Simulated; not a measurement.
# Timings for NaLi3: PBE and r²SCAN

The system is a crystal of composition NaLi3. A relaxation of cell and atoms at the r²SCAN level (4 atoms, 10×10×10 k mesh) took 1.7 min, on 2 threads of an Arm Neoverse N1.

Starting cell: 4 atoms, space group I4/mmm, edges of 5.686 Å, angles of 131.9°, 131.9° and 70.3°, 24.93 Å³ per atom. Relaxations of cell and atoms, run with an electronic-structure code. Further output: fields on a grid. Settings: no spin polarisation.

| Method | Basis | k mesh | Relaxed volume (Å³/atom) | Gap (eV) | Wall time | Hardware |
| --- | --- | --- | --- | --- | --- | --- |
| PBE | PAW, 420 eV | 14×14×14 | 24.39 | none | 91 s | 1 thread, Intel Xeon at 2.7 GHz |
| r²SCAN | PAW, 500 eV | 10×10×10 | 25.23 | none | 1.7 min | 2 threads, Arm Neoverse N1 |

No cost ratio is given, since the runs differ in hardware and settings.

The r²SCAN run was launched with `dft run input.yaml --threads 2 --pin off --max-ram 5120MiB --backend cpu --events-out ev --progress --plain --runs-dir out`.

Times are wall-clock times, each measured once on a shared host, where other jobs can slow it. The times of the program are those of a development build of December 2026. Results belong to these settings; their convergence is not shown here.
